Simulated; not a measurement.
# How long does r²SCAN take for CH6LiSi2?

CH6LiSi2 (SMILES [Li][CH2][SiH2][SiH2+]) has 10 atoms, and is taken here with a charge of +1 and with spin multiplicity 1. A run at the r²SCAN-D4/def2-SVP level (89 basis functions) needed 2.0 s, on 2 threads of an Arm Neoverse V1.

Neighbour distances include: Si–Si 2.38 Å, Si–C 1.85 Å, Li–C 2.04 Å, Si–H 1.47 to 1.48 Å. Single points, computed with an electronic-structure code. Each run used 2 threads of an Arm Neoverse V1.
- r²SCAN-D4 (def2-SVP, 89 functions; no search from other starts): 2.0 s; energy −627.61985 hartree
- HF (STO-3G, 34 functions): 0.12 s; energy −619.22859 hartree

No cost ratio is given, since the runs differ in settings.

The r²SCAN-D4/def2-SVP run was launched with `dft run input.yaml --threads 2 --pin off --max-ram 4350MiB --events-out events.jsonl --progress --plain --runs-dir runs`.

Each time is the wall time of a single run on a shared host, where other jobs can slow it. The program was a development build of December 2026, and later builds may differ in speed. Unless noted, its times include a search for a lower state from other starts. Results belong to these settings; their convergence is not shown here.
